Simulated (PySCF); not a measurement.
# C7H7OS at 2 levels of theory: results, times and hardware

C7H7OS (SMILES C=C(C)c1ccsc1[O-]) has 16 atoms, and is taken here with a charge of −1 and with spin multiplicity 1. A TDDFT calculation at the PBE0/def2-SVPD level (246 basis functions) finished in 52 s in PySCF, on 1 thread of an Arm Neoverse V2. Every run below took under a minute.

Neighbour distances: C–S 1.74 to 1.86 Å, C–O 1.23 Å, C–C 1.34 to 1.50 Å, C–H 1.07 to 1.09 Å. TDDFT calculations with polarisability, run with PySCF 2.14.0 (with in-house routines). Settings: density fitting. Hardware for each run: 1 thread of an Arm Neoverse V2.
- HSE06 (pcseg-1, 165 functions; 3 singlets): 51 s; lowest singlet excitation 4.21 eV, HOMO–LUMO gap 4.16 eV
- PBE0 (def2-SVPD, 246 functions; 6 singlets and 2 triplets): 52 s; lowest singlet excitation 3.70 eV, HOMO–LUMO gap 4.66 eV

No ratio is drawn from the two times, since the runs differ in settings.

Each time is the wall time of a single run on a host shared with other jobs, which makes it rough. The results hold for the settings shown, and need not be converged.
